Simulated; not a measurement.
# What PBE and CCSD(T) cost for C2H6AlFSi

C2H6AlFSi (SMILES C=[CH][Al]([F])[SiH3]) has 11 atoms, and is taken here as neutral and with spin multiplicity 1. A run at the CCSD(T)/def2-TZVPP level (261 basis functions) finished in 69 s, on 4 threads of an Intel Xeon at 2.8 GHz. Every run below took under five minutes.

Neighbour distances include: Al–Si 2.45 Å, Al–F 1.65 Å, Al–C 1.93 Å, C–C 1.34 Å. Single points, run with an electronic-structure code. Each run used 4 threads of an Intel Xeon at 2.8 GHz.

| Method | Basis | Energy (hartree) | Correlation energy (hartree) | HOMO–LUMO gap (eV) | Dipole (D) | Wall time | Notes |
| --- | --- | --- | --- | --- | --- | --- | --- |
| PBE-D4 | def2-TZVPP (261 functions) | −711.23751 | – | 4.04 | 1.84 | 2.0 s | also forces |
| r²SCAN-D4 | def2-TZVPP (261 functions) | −711.58331 | – | 4.47 | 1.86 | 3.3 s | also forces |
| PBE0-D4 | def2-TZVPP (261 functions) | −711.29986 | – | 6.01 | – | 2.4 s |  |
| ωB97M-V | def2-TZVPP (261 functions) | −711.61751 | – | 9.80 | 1.82 | 8.0 s | also forces |
| ωB97X-V | def2-TZVPP (261 functions) | −711.58377 | – | 10.27 | – | 6.0 s |  |
| B2PLYP | def2-TZVPP (261 functions) | −711.36423 | – | – | – | 4.3 s | 13 frozen orbitals |
| MP2 | def2-QZVPP (491 functions) | −710.52516 | −0.83249 | – | – | 16 s | 13 frozen orbitals |
| CCSD(T) | def2-TZVPP (261 functions) | −710.52022 | −0.85195 | – | – | 69 s | 13 frozen orbitals |

At the same numerical settings on the same kind of machine, r²SCAN-D4/def2-TZVPP took about 1.6 times as long as PBE-D4/def2-TZVPP, and ωB97M-V/def2-TZVPP about 4.0 times. No ratio to PBE-D4/def2-TZVPP is drawn for the other higher levels, since the runs differ in settings.

The CCSD(T)/def2-TZVPP run was launched with `dft run in.yaml --threads 4 --pin off --events-out ev --progress --plain --max-ram 10444MiB`.

Each time is the wall time of a single run on a host shared with other jobs, which makes it rough. The program was a development build of December 2026, and later builds may differ in speed. Unless noted, its times include a search for a lower state from other starts. The results hold for the settings shown, and need not be converged.
